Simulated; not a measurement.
# The cost of calculations on AlSiNH6Te

AlSiNH6Te (SMILES N[SiH2][AlH][TeH]) has 10 atoms, and is taken here as neutral and with spin multiplicity 1. A run at the CCSD(T)/def2-TZVPP level (249 basis functions) finished in 2.1 min, on 4 threads of an Arm Neoverse V2. Every run below took under five minutes.

Neighbour distances include: Al–Te 2.53 Å, Al–Si 2.47 Å, Si–N 1.74 Å, Te–H 1.66 Å. Single points, run with an electronic-structure code. Settings: core potential. Hardware for each run: 4 threads of an Arm Neoverse V2.

| Method | Basis | Energy (hartree) | Correlation energy (hartree) | HOMO–LUMO gap (eV) | Dipole (D) | Wall time | Notes |
| --- | --- | --- | --- | --- | --- | --- | --- |
| PBE-D4 | def2-TZVPP (249 functions) | −858.03520 | – | 2.93 | 1.62 | 2.1 s | also forces |
| r²SCAN-D4 | def2-TZVPP (249 functions) | −858.41686 | – | 3.33 | 1.69 | 3.8 s | also forces |
| PBE0-D4 | def2-TZVPP (249 functions) | −858.11185 | – | 4.74 | – | 2.6 s |  |
| ωB97M-V | def2-TZVPP (249 functions) | −858.29239 | – | 8.37 | 1.80 | 9.5 s | also forces |
| ωB97X-V | def2-TZVPP (249 functions) | −858.27606 | – | 8.79 | – | 6.5 s |  |
| B2PLYP | def2-TZVPP (249 functions) | −857.93295 | – | – | – | 4.6 s | 15 frozen orbitals |
| MP2 | def2-QZVPP (459 functions) | −856.98602 | −1.07361 | – | – | 16 s | 15 frozen orbitals |
| CCSD(T) | def2-TZVPP (249 functions) | −856.82262 | −0.93070 | – | – | 2.1 min | 15 frozen orbitals |

At the same numerical settings on the same kind of machine, r²SCAN-D4/def2-TZVPP took about 1.8 times as long as PBE-D4/def2-TZVPP, and ωB97M-V/def2-TZVPP about 4.4 times. No ratio to PBE-D4/def2-TZVPP is drawn for the other higher levels, since the runs differ in settings.

The CCSD(T)/def2-TZVPP run was launched with `dft run in.yaml --threads 4 --pin off --events-out ev --progress --plain --max-ram 10444MiB`.

Times are wall-clock times, each measured once on a shared host, where other jobs can slow it. The times of the program are those of a development build of December 2026. Unless noted, its times include a search for a lower state from other starts. Results belong to these settings; their convergence is not shown here.
